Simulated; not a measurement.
Mg2Sc3CrS8: results and run times by method

The system is a crystal of composition Mg2Sc3CrS8. A run at the r²SCAN level (14 atoms, 5×5×5 k mesh) took 3.1 min, on 1 thread of an Arm Neoverse V2. Every run below took under five minutes.

Cell: 14 atoms, space group R-3m, edges of 7.457 Å, angles of 60.3°, 21.09 Å³ per atom. Single points with forces, stress, populations and field gradients, computed with an electronic-structure code. Settings: a 5×5×5 k mesh; spin-polarised. Each one ran with 1 thread of an Arm Neoverse V2.

Method  Basis        Gap (eV)  Pressure (GPa)  Largest force (eV/Å)  Net moment (μB)  Wall time
PBE     PAW, 420 eV  1.19      0.0             0.078                 3.00             85 s
r²SCAN  PAW, 500 eV  1.67      −0.6            0.044                 3.00             3.1 min

No ratio is drawn from the two times, since the runs differ in settings.

The r²SCAN run was launched with:
    dft run input.yaml --threads 1 --pin off --max-ram 3072MiB --backend cpu --events-out ev --progress --plain --runs-dir out

Times are wall-clock times, each measured once on a host shared with other jobs, which makes it rough. The program was a development build of December 2026, and later builds may differ in speed. With spin, its times can include a search for a lower state. Gaps are read on the k mesh, which can miss the band edges. Results belong to these settings; their convergence is not shown here.
